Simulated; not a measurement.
CH7NSi2: results and run times by method

CH7NSi2 (SMILES C#N.[SiH3][SiH3]) has 11 atoms, and is taken here as neutral and with spin multiplicity 1. A run at the CCSD(T)/def2-TZVPPD level (289 basis functions) finished in 2.2 min, on 4 threads of an Arm Neoverse V2. Every run below took under five minutes.

Neighbour distances: Si–Si 2.35 Å, C–N 1.14 Å, Si–H 1.49 Å, C–H 1.07 Å. No bond of normal length joins CHN and Si2H6, which come within 3.19 Å. Single points, computed with an electronic-structure code. Each one ran with 4 threads of an Arm Neoverse V2.

Method     Basis                        Energy (hartree)  Correlation energy (hartree)  Wall time  Notes
BLYP-D4    def2-TZVPPD (289 functions)  −676.02917        –                             2.4 s
PBE-D4     def2-TZVPPD (289 functions)  −675.62956        –                             1.9 s
B97M-V     def2-TZVPPD (289 functions)  −675.89802        –                             8.5 s
r²SCAN-D4  def2-TZVPPD (289 functions)  −675.94048        –                             4.1 s
HF         STO-3G (35 functions)        −666.36822        –                             0.10 s
B3LYP-D4   def2-TZVPPD (289 functions)  −676.12030        –                             3.0 s
HSE06-D4   def2-TZVPPD (289 functions)  −675.67302        –                             3.0 s
ωB97M-V    def2-TZVPPD (289 functions)  −675.95877        –                             9.0 s
B2PLYP     def2-TZVPPD (289 functions)  −675.73505        –                             6.0 s      12 frozen orbitals
MP2        def2-QZVPPD (509 functions)  −674.95289        −0.65371                      20 s       12 frozen orbitals
CCSD(T)    def2-TZVPPD (289 functions)  −674.97366        −0.69601                      2.2 min    12 frozen orbitals

On like hardware and at like settings, ωB97M-V/def2-TZVPPD took about 4.6 times as long as PBE-D4/def2-TZVPPD, B2PLYP/def2-TZVPPD about 3.1 times and CCSD(T)/def2-TZVPPD about 66 times. No ratio to PBE-D4/def2-TZVPPD is drawn for MP2/def2-QZVPPD, since the runs differ in settings.

The CCSD(T)/def2-TZVPPD run was launched with:
    dft run in.yaml --threads 4 --pin off --events-out ev --progress --plain --max-ram 9574MiB

Times are wall-clock times, each measured once on a shared host, where other jobs can slow it. The times of the program are those of a development build of December 2026. Unless noted, its times include a search for a lower state from other starts. The results hold for the settings shown, and need not be converged.
